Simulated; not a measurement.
# What HF and r²SCAN cost for CH5NSZn

CH5NSZn (SMILES CN[S][ZnH]) has 9 atoms, and is taken here as neutral and with spin multiplicity 1. A run at the r²SCAN-D4/def2-SVP level (102 basis functions) finished in 1.8 s, on 2 threads of an Arm Neoverse V2. Every run below took under ten seconds.

Neighbour distances include: Zn–S 2.22 Å, N–S 1.77 Å, C–N 1.46 Å, Zn–H 1.49 Å. Single points, computed with an electronic-structure code. Hardware for each run: 2 threads of an Arm Neoverse V2.
- r²SCAN-D4 (def2-SVP, 102 functions; no search from other starts): 1.8 s; energy −2272.88142 hartree
- HF (STO-3G, 42 functions): 0.44 s; energy −2244.46250 hartree

No cost ratio is given, since the runs differ in settings.

The r²SCAN-D4/def2-SVP run was launched with `dft run input.yaml --threads 2 --pin off --max-ram 4350MiB --events-out events.jsonl --progress --plain --runs-dir runs`.

Times are wall-clock times, each measured once on a shared host, where other jobs can slow it. The times of the program are those of a development build of December 2026. Unless noted, its times include a search for a lower state from other starts. Results belong to these settings; their convergence is not shown here.
